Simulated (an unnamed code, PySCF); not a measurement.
How long does mPW1PW91 take for C5H8N2?

C5H8N2 (SMILES Cc1ccnn1C) has 15 atoms, and is taken here as neutral and with spin multiplicity 1. An NMR calculation at the mPW1PW91/pcSseg-1 level (159 basis functions) took 25 s in PySCF, on 1 thread of an Arm Neoverse N1.

Neighbour distances: N–N 1.33 Å, C–N 1.32 to 1.43 Å, C–C 1.38 to 1.48 Å, C–H 1.07 to 1.09 Å. NMR calculations, run with PySCF 2.14.0 (with in-house routines). Settings: pcSseg-1 (159 functions); density fitting. Each run used 1 thread of an Arm Neoverse N1.

Method    Mean C shielding (ppm)  Mean H shielding (ppm)  HOMO–LUMO gap (eV)  Wall time
KT2       103.0                   27.64                   5.47                40 s
mPW1PW91  97.2                    27.75                   7.51                25 s

With matching settings and hardware, mPW1PW91 took about 0.62 times as long as KT2. A ratio under one can come from fewer iterations or a quieter host.

Neighbour distances: N–N 1.33 Å, C–N 1.32 to 1.43 Å, C–C 1.38 to 1.48 Å, C–H 1.07 to 1.09 Å. Single point, run with the unnamed code. Settings: def2-SVP (138 functions); no search from other starts. r²SCAN-D4 result: energy −304.43389 hartree.

The r²SCAN-D4/def2-SVP run was launched with:
    dft run input.yaml --threads 4 --pin off --max-ram 7830MiB --events-out events.jsonl --progress --plain --runs-dir runs

Each time is the wall time of a single run on a shared host, where other jobs can slow it. The results hold for the settings shown, and need not be converged.
